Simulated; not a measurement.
# What PBE and PBE0 cost for W6S15

W6S15 has 21 atoms, and is taken here with a charge of +1 and with spin multiplicity 2. A run at the PBE0-D4/def2-TZVP level (795 basis functions) took 41 s, on one NVIDIA H100 GPU and 2 threads of an AMD EPYC 7R13 (Zen 3). Every run below took under five minutes.

Neighbour distances: W–W 2.93 to 3.05 Å, W–S 2.15 to 3.19 Å, S–S 2.58 Å. Single points, computed with an electronic-structure code. Settings: def2-TZVP (795 functions); unrestricted; no search from other starts; density fitting; core potential. Hardware for each run: one NVIDIA H100 GPU and 2 threads of an AMD EPYC 7R13 (Zen 3).
- BLYP-D4 (started from an earlier run): 23 s; energy −6376.61242 hartree
- PBE-D4 (started from an earlier run): 23 s; energy −6374.41995 hartree
- r²SCAN-D4 (started from an earlier run): 38 s; energy −6376.39477 hartree
- PBE0-D4: 41 s; energy −6374.42885 hartree
- r²SCAN0-D4 (started from an earlier run): 37 s; energy −6375.85665 hartree
- r²SCANh-D4 (started from an earlier run): 60 s; energy −6376.17608 hartree

No ratio to PBE-D4 is drawn for the higher levels, because of different settings or a start from an earlier run. ⟨S²⟩ of the unrestricted determinant reaches 1.06, against 0.75 for a pure spin state.

The PBE0-D4 run was launched with `dft run in.yaml --threads 2 --pin off --events-out ev --progress --plain --max-ram 22528MiB --backend cuda --devices 0, --max-vram 18GiB`.

Times are wall-clock times, each measured once on a shared host, where other jobs can slow it. Other jobs may have used the GPU too. The times of the program are those of a development build of December 2026. Results belong to these settings; their convergence is not shown here.
